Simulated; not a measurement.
# How long does CCSD(T) take for C4H8OSe?

C4H8OSe (SMILES CC([SeH])CC=O) has 14 atoms, and is taken here as neutral and with spin multiplicity 1. A run at the CCSD(T)/def2-SVP level (142 basis functions) needed 31 s, on 4 threads of an Arm Neoverse V1.

Neighbour distances include: C–Se 1.98 Å, C–O 1.20 Å, C–C 1.51 to 1.53 Å, Se–H 1.47 Å. Single points, computed with an electronic-structure code. Each run used 4 threads of an Arm Neoverse V1.
- MP2 (def2-TZVPP, 315 functions; 14 frozen orbitals): 8.4 s; energy −2632.09724 hartree, correlation energy −1.18639 hartree
- CCSD(T) (def2-SVP, 142 functions; 14 frozen orbitals): 31 s; energy −2631.41346 hartree, correlation energy −1.06348 hartree

No ratio is drawn from the two times, since the runs differ in settings.

Another geometry was used too. Neighbour distances include: C–Se 2.00 Å, C–O 1.20 Å, C–C 1.50 to 1.53 Å, Se–H 1.45 Å. Single point, run with an electronic-structure code. Settings: def2-SVP (142 functions); no search from other starts. r²SCAN-D4 took 1.8 s on 4 threads of an Arm Neoverse V1. Result: energy −2633.39582 hartree.

The CCSD(T)/def2-SVP run was launched with `dft run input.yaml --threads 4 --pin off --max-ram 7830MiB --events-out events.jsonl --progress --plain --runs-dir runs`.

Times are wall-clock times, each measured once on a shared host, where other jobs can slow it. The times of the program are those of a development build of December 2026. Unless noted, its times include a search for a lower state from other starts. Results belong to these settings; their convergence is not shown here.
